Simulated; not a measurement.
# What r²SCAN and PBE0 cost for AlSiH2ClF

AlSiH2ClF (SMILES F[SiH2][Al+][Cl]) has 6 atoms, and is taken here with a charge of +1 and with spin multiplicity 3, which need not be its ground state. A run at the PBE0/def2-TZVPD level (190 basis functions) took 50 s, on 1 thread of an Arm Neoverse V2. Every run below took under a minute.

Neighbour distances: Al–Cl 2.06 Å, Al–Si 2.55 Å, Si–F 1.62 Å, Si–H 1.49 Å. Single point, run with an electronic-structure code. Settings: def2-TZVPD (190 functions); unrestricted. PBE0 took 50 s on 1 thread of an Arm Neoverse V2. Result: energy −1092.43031 hartree.

Another geometry was used too. Neighbour distances: Al–Cl 1.99 Å, Al–Si 2.48 Å, Si–F 1.60 Å, Si–H 1.47 Å. Single point, computed with an electronic-structure code. Settings: def2-SVP (78 functions); unrestricted; no search from other starts. r²SCAN-D4 took 6.3 s on 1 thread of an Arm Neoverse V2. Result: energy −1092.30413 hartree.

The PBE0/def2-TZVPD run was launched with `dft run input.yaml --threads 1 --pin off --max-ram 2610MiB --events-out events.jsonl --progress --plain --runs-dir runs`.

Each time is the wall time of a single run on a shared host, where other jobs can slow it. The program was a development build of December 2026, and later builds may differ in speed. Unless noted, its times include a search for a lower state from other starts. The results hold for the settings shown, and need not be converged.
